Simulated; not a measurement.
# GePHCl at 12 levels of theory: results, times and hardware

GePHCl has 4 atoms, and is taken here as neutral and with spin multiplicity 2. A run at the CCSDT(Q)/cc-pVDZ level (68 basis functions) needed 5.8 min, on 1 thread of an Arm Neoverse V2.

Neighbour distances: Ge–Cl 2.18 Å, Ge–P 2.40 Å, P–H 1.43 Å. Single points, computed with an electronic-structure code. Settings: cc-pVDZ (68 functions); unrestricted. Each run used 1 thread of an Arm Neoverse V2.

| Method | Energy (hartree) | Correlation energy (hartree) | Wall time | Notes |
| --- | --- | --- | --- | --- |
| LDA | −2873.20719 | – | 2.3 s |  |
| PBE | −2878.46928 | – | 4.1 s |  |
| r²SCAN | −2879.05900 | – | 12 s |  |
| HF | −2876.17306 | – | 6.5 s |  |
| B3LYP | −2879.20760 | – | 6.0 s |  |
| PBE0 | −2878.58603 | – | 7.0 s |  |
| ωB97M-V | −2878.96702 | – | 26 s |  |
| PBE-QIDH | −2877.99094 | – | 11 s | 24 frozen orbitals |
| MP2 | −2876.48832 | −0.31526 | 5.5 s | 19 frozen orbitals |
| RPA@PBE | −2876.67138 | −0.53983 | 7.5 s | 24 frozen orbitals |
| CCSD(T) | −2876.52784 | −0.35478 | 37 s | 24 frozen orbitals |
| CCSDT(Q) | −2876.53035 | −0.35729 | 5.8 min | 24 frozen orbitals |

No ratio to PBE is drawn for the higher levels, because of searches for a lower state. ⟨S²⟩ of the unrestricted determinant reaches 0.93, against 0.75 for a pure spin state. CCSDT(Q) lies 2.51 millihartree below CCSD(T). The T1 diagnostic reaches 0.047, so coupled cluster is less dependable here than usual.

The CCSDT(Q) run was launched with `dft run in.yaml --threads 1 --pin off --events-out ev --progress --plain --max-ram 2393MiB`.

Times are wall-clock times, each measured once on a host shared with other jobs, which makes it rough. The program was a development build of December 2026, and later builds may differ in speed. Unless noted, its times include a search for a lower state from other starts. Results belong to these settings; their convergence is not shown here.
